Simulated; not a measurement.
# How long does PBE0 take for Sn13H20?

Sn13H20 has 33 atoms, and is taken here as neutral and with spin multiplicity 3, which need not be its ground state. A run at the PBE0-D4/def2-TZVP level (770 basis functions) took 27 s, on one NVIDIA H100 GPU and 2 threads of an AMD EPYC 7R13 (Zen 3).

Neighbour distances: Sn–Sn 2.81 to 2.82 Å, Sn–H 1.73 to 1.74 Å. Single points, run with an electronic-structure code. Settings: def2-TZVP (770 functions); unrestricted; no search from other starts; density fitting; core potential. Hardware for each run: one NVIDIA H100 GPU and 2 threads of an AMD EPYC 7R13 (Zen 3).
- PBE-D4 (started from an earlier run): 22 s; energy −2798.05275 hartree
- PBE0-D4: 27 s; energy −2798.18280 hartree

No cost ratio is given, since the runs differ in settings.

The PBE0-D4 run was launched with `dft run in.yaml --threads 2 --pin off --events-out ev --progress --plain --max-ram 32768MiB --backend cuda --devices 0, --max-vram 18GiB`.

Times are wall-clock times, each measured once on a host shared with other jobs, which makes it rough. Other jobs may have used the GPU too. The times of the program are those of a development build of December 2026. Results belong to these settings; their convergence is not shown here.
